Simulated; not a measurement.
# CH5BeNaSn at 2 levels of theory: results, times and hardware

CH5BeNaSn has 9 atoms, and is taken here as neutral and with spin multiplicity 1. A run at the r²SCAN-D4/def2-SVP level (89 basis functions) took 0.90 s, on 2 threads of an Intel Xeon 6975P-C (Granite Rapids).

Neighbour distances include: Na–Sn 2.92 Å, Be–Sn 2.48 Å, Na–C 2.70 Å, Na–Be 2.72 Å. Single points, run with an electronic-structure code. Each run used 2 threads of an Intel Xeon 6975P-C (Granite Rapids).

| Method | Basis | Energy (hartree) | Wall time | Notes |
| --- | --- | --- | --- | --- |
| r²SCAN-D4 | def2-SVP (89 functions) | −432.33279 | 0.90 s | no search from other starts; core potential |
| HF | STO-3G (51 functions) | −6177.83959 | 0.28 s |  |

No cost ratio is given, since the runs differ in settings.

The r²SCAN-D4/def2-SVP run was launched with `dft run input.yaml --threads 2 --pin off --max-ram 4350MiB --events-out events.jsonl --progress --plain --runs-dir runs`.

Times are wall-clock times, each measured once on a shared host, where other jobs can slow it. The times of the program are those of a development build of December 2026. Unless noted, its times include a search for a lower state from other starts. Results belong to these settings; their convergence is not shown here.
